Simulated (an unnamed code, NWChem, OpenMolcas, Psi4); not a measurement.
# How long does CCSD take for C4H9Cl?

C4H9Cl has 14 atoms, and is taken here with a charge of +1 and with spin multiplicity 2. A run at the CCSD/6-31G* level (92 basis functions) finished in 1.9 min in Psi4, on 1 thread of an AMD EPYC 9R45 (Zen 5).

Neighbour distances: C–Cl 1.79 Å, C–C 1.51 to 1.52 Å, C–H 1.09 to 1.10 Å. Single points, computed with Psi4 1.11. Settings: 6-31G* (92 functions); unrestricted.

| Method | Energy (hartree) | Correlation energy (hartree) | Wall time | Hardware | Notes |
| --- | --- | --- | --- | --- | --- |
| PBE | −617.24142 | – | 3.8 min | 1 thread, Intel Xeon at 2.5 GHz (Skylake/Cascade Lake) | also forces |
| r²SCAN | −617.51634 | – | 1.9 min | 1 thread, AMD EPYC 9R45 (Zen 5) |  |
| HF | −615.83024 | – | 9.6 s | 1 thread, Intel Xeon Platinum 8488C (Sapphire Rapids) | also forces |
| B3LYP | −617.66530 | – | 2.4 min | 1 thread, Intel Xeon Platinum 8375C (Ice Lake) | also forces |
| PBE0 | −617.29795 | – | 2.4 min | 1 thread, Intel Xeon Platinum 8488C (Sapphire Rapids) | also forces |
| ωB97M-V | −617.51070 | – | 15 min | 1 thread, Intel Xeon Platinum 8488C (Sapphire Rapids) |  |
| DSD-PBEP86 | −616.89134 | – | 1.8 min | 1 thread, Intel Xeon Platinum 8488C (Sapphire Rapids) | 9 frozen orbitals; density fitting for correlation |
| MP2 | −616.45425 | −0.62401 | 9.0 s | 1 thread, Intel Xeon Platinum 8488C (Sapphire Rapids) | 9 frozen orbitals |
| MP3 | −616.51071 | −0.68047 | 24 s | 1 thread, Intel Xeon Platinum 8259CL (Cascade Lake) | 9 frozen orbitals |
| CCSD | −616.52504 | −0.69479 | 1.9 min | 1 thread, AMD EPYC 9R45 (Zen 5) | 9 frozen orbitals |

No ratio to PBE is drawn for the higher levels, since the runs differ in hardware or settings. MP2 gives 90 % of the correlation energy of CCSD. The T1 diagnostic reaches 0.046, so coupled cluster is less dependable here than usual.

The geometry is the same as above. Single points, run with the unnamed code.

| Method | Basis | Energy (hartree) | Correlation energy (hartree) | Notes |
| --- | --- | --- | --- | --- |
| B3LYP | 6-31G* (97 functions) | −617.67143 | – | unrestricted |
| CCSDT(Q) | STO-6G (38 functions) | −614.33188 | −0.29198 | 9 frozen orbitals; restricted open-shell |

The geometry is the same as above. Single points, computed with OpenMolcas 26.06. Settings: 6-31G* (92 functions); unrestricted. Hardware for each run: 1 thread of an Intel Xeon Platinum 8259CL (Cascade Lake).

| Method | Energy (hartree) |
| --- | --- |
| PBE | −617.24142 |
| r²SCAN | −617.51640 |
| HF | −615.83024 |
| B3LYP | −617.66530 |

The geometry is the same as above. Single points, computed with NWChem 7.3.0. Settings: 6-31G* (92 functions); unrestricted.

| Method | Energy (hartree) | Notes |
| --- | --- | --- |
| M06-2X | −617.52461 |  |
| B2PLYP | −617.27736 | 9 frozen orbitals |

The CCSD/6-31G* run was launched with `psi4 --qcschema c4h9cl.json -n 1 --memory 1600MB`.

Times are wall-clock times, each measured once on a host shared with other jobs, which makes it rough. The results hold for the settings shown, and need not be converged.
